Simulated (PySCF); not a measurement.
# Timings for CH2BeO2: TPSS, PBE0 and more

CH2BeO2 has 6 atoms, and is taken here with a charge of +2 and with spin multiplicity 1. A run at the PBE0-D3(BJ)/def2-TZVP level (124 basis functions) took 1.2 s in PySCF, on 1 thread of an Arm Neoverse V1. Every run below took under ten seconds.

Neighbour distances: C–O 1.10 Å, Be–O 1.35 Å, O–H 0.96 Å, C–H 1.11 Å. No bond of normal length joins CHO and BeHO, which come within 130.86 Å. Single points, run with PySCF 2.14.0 (with in-house routines). Settings: def2-TZVP (124 functions); density fitting. Hardware for each run: 1 thread of an Arm Neoverse V1.
- TPSS-D3(BJ): 3.7 s; energy −203.92423 hartree, HOMO–LUMO gap 3.66 eV
- PBE0-D3(BJ): 1.2 s; energy −203.65391 hartree, HOMO–LUMO gap 6.20 eV
- TPSSh-D3(BJ): 2.9 s; energy −203.89758 hartree, HOMO–LUMO gap 4.81 eV

No ratio to TPSS-D3(BJ) is drawn for PBE0-D3(BJ) or TPSSh-D3(BJ), because of different settings or a very short run.

Times are wall-clock times, each measured once on a shared host, where other jobs can slow it. Results belong to these settings; their convergence is not shown here.
